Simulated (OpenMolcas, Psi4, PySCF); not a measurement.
# Si2NH5F at 12 levels of theory: results, times and hardware

Si2NH5F (SMILES F[SiH2]N[SiH2]) has 9 atoms, and is taken here as neutral and with spin multiplicity 4, which need not be its ground state. A run at the CCSD(T)/6-31G* level (74 basis functions) took 1.7 min in Psi4, on 1 thread of an Intel Xeon Platinum 8259CL (Cascade Lake).

Neighbour distances: Si–F 1.60 Å, Si–N 1.71 to 1.74 Å, Si–H 1.48 to 1.49 Å, N–H 1.01 Å. Single points, run with Psi4 1.11. Settings: 6-31G* (74 functions); unrestricted.

| Method | Energy (hartree) | Correlation energy (hartree) | Dipole (D) | Wall time | Hardware | Notes |
| --- | --- | --- | --- | --- | --- | --- |
| PBE | −735.86800 | – | 2.10 | 27 s | 1 thread, Intel Xeon 6975P-C (Granite Rapids) | also forces |
| r²SCAN | −736.21502 | – | 2.31 | 52 s | 1 thread, Intel Xeon 6975P-C (Granite Rapids) | also forces |
| HF | −734.45062 | – | 3.32 | 11 s | 1 thread, Intel Xeon Platinum 8259CL (Cascade Lake) | also forces |
| B3LYP | −736.37539 | – | 2.15 | 30 s | 1 thread, Intel Xeon 6975P-C (Granite Rapids) | also forces |
| HSE06 | −735.97704 | – | 2.35 | 53 s | 1 thread, Intel Xeon 6975P-C (Granite Rapids) |  |
| ωB97M-V | −736.22746 | – | 2.34 | 9.7 min | 1 thread, Intel Xeon Platinum 8259CL (Cascade Lake) |  |
| B2PLYP | −735.92566 | – | – | 30 s | 1 thread, Intel Xeon Platinum 8223CL (Skylake/Cascade Lake) | 12 frozen orbitals; density fitting for correlation |
| MP2 | −734.89900 | −0.44839 | – | 8.7 s | 1 thread, Intel Xeon Platinum 8259CL (Cascade Lake) | 12 frozen orbitals |
| MP3 | −734.92956 | −0.47895 | – | 9.3 s | 1 thread, Intel Xeon Platinum 8223CL (Skylake/Cascade Lake) | 12 frozen orbitals |
| CCSD | −734.94378 | −0.49317 | – | 65 s | 1 thread, Intel Xeon Platinum 8259CL (Cascade Lake) | 12 frozen orbitals |
| CCSD(T) | −734.95489 | −0.50427 | – | 1.7 min | 1 thread, Intel Xeon Platinum 8259CL (Cascade Lake) | 12 frozen orbitals |

With matching settings and hardware, CCSD(T) took about 12 times as long as MP2. No ratio to MP2 is drawn for MP3, since the runs differ in hardware. MP2 gives 89 % of the correlation energy of CCSD(T).

The geometry is the same as above. Single points, run with PySCF 2.14.0. Settings: 6-31G* (74 functions); unrestricted. Each one ran with 1 thread of an Arm Neoverse V2.

| Method | Energy (hartree) | Dipole (D) | Notes |
| --- | --- | --- | --- |
| BLYP | −736.29195 | 1.93 |  |
| r²SCAN | −736.21503 | 2.31 |  |
| B3LYP | −736.37538 | 2.15 |  |
| B2PLYP | −735.92552 | – | 12 frozen orbitals |

The geometry is the same as above. Single points, computed with OpenMolcas 26.06. Settings: 6-31G* (74 functions). Each one ran with 1 thread of an Intel Xeon 6975P-C (Granite Rapids).

| Method | Energy (hartree) | Dipole (D) | Notes |
| --- | --- | --- | --- |
| PBE | −735.86800 | 2.10 | unrestricted |
| r²SCAN | −736.21504 | 2.31 | unrestricted |
| HF | −734.45062 | 3.32 | unrestricted |
| B3LYP | −736.37538 | 2.15 | unrestricted |
| CCSD(T) | −734.95488 | – | 12 frozen orbitals; restricted open-shell |

The CCSD(T) (Psi4) run was launched with `psi4 --qcschema job.json -n 1 --memory 2200MB`.

Times are wall-clock times, each measured once on a host shared with other jobs, which makes it rough. The results hold for the settings shown, and need not be converged.
